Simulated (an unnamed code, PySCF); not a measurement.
# What r²SCAN and CCSD(T) cost for C4H6SSeSi

C4H6SSeSi (SMILES [SeH][SiH2]c1cccs1) has 13 atoms, and is taken here as neutral and with spin multiplicity 1. A run at the CCSD(T)/def2-SVP level (154 basis functions) took 46 s in the unnamed code, on 4 threads of an Arm Neoverse V1.

Neighbour distances include: Si–Se 2.30 Å, C–S 1.73 to 1.75 Å, Si–C 1.87 Å, C–C 1.38 to 1.43 Å. Single points, computed with the unnamed code. Each one ran with 4 threads of an Arm Neoverse V1.

| Method | Basis | Energy (hartree) | Correlation energy (hartree) | Wall time | Notes |
| --- | --- | --- | --- | --- | --- |
| MP2 | def2-TZVPP (340 functions) | −3242.57408 | −1.20854 | 15 s | 23 frozen orbitals |
| CCSD(T) | def2-SVP (154 functions) | −3241.73834 | −1.08338 | 46 s | 23 frozen orbitals |

No ratio is drawn from the two times, since the runs differ in settings.

Another geometry was used too. Neighbour distances include: Si–Se 2.29 Å, C–S 1.72 to 1.74 Å, Si–C 1.87 Å, C–C 1.36 to 1.41 Å. TDDFT calculation with polarisability and fields on a grid, computed with PySCF 2.14.0 (with in-house routines). Settings: def2-SVPD (220 functions); density fitting; PBE0 (6 singlets and 2 triplets). Result: lowest singlet excitation 5.10 eV, HOMO–LUMO gap 6.01 eV.

Neighbour distances include: Si–Se 2.29 Å, C–S 1.72 to 1.74 Å, Si–C 1.87 Å, C–C 1.36 to 1.41 Å. Single point, computed with the unnamed code. Settings: def2-SVP (154 functions); no search from other starts. r²SCAN-D4 took 2.9 s on 4 threads of an Arm Neoverse V1. Result: energy −3244.52489 hartree.

The CCSD(T)/def2-SVP run was launched with `dft run input.yaml --threads 4 --pin off --max-ram 7830MiB --events-out events.jsonl --progress --plain --runs-dir runs`.

Each time is the wall time of a single run on a shared host, where other jobs can slow it. The times of the unnamed code are those of a development build of December 2026. Unless noted, its times include a search for a lower state from other starts. Results belong to these settings; their convergence is not shown here.
